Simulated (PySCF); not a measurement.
The cost of calculations on C6H8FN

C6H8FN (SMILES C#CCC(N)C(=C)F) has 16 atoms, and is taken here as neutral and with spin multiplicity 1. A run at the PBE0/def2-SVP level (152 basis functions) took 16 s in PySCF, on 1 thread of an Arm Neoverse N1. Every run below took under a minute.

Neighbour distances include: C–F 1.36 Å, C–N 1.45 Å, C–C 1.20 to 1.54 Å, N–H 1.01 Å. NMR calculation, run with PySCF 2.14.0 (with in-house routines). Settings: pcSseg-1 (176 functions); density fitting. mPW1PW91 took 39 s on 1 thread of an Arm Neoverse N1. Result: mean C shielding 98.1 ppm, mean H shielding 29.17 ppm, HOMO–LUMO gap 7.47 eV.

The geometry is the same as above. Single point, computed with PySCF 2.14.0 (with in-house routines). Settings: def2-SVP (152 functions); density fitting. PBE0 took 16 s on 1 thread of an Arm Neoverse N1. Result: energy −387.21561 hartree, HOMO–LUMO gap 7.46 eV, dipole 1.73 D.

Times are wall-clock times, each measured once on a shared host, where other jobs can slow it. Results belong to these settings; their convergence is not shown here.
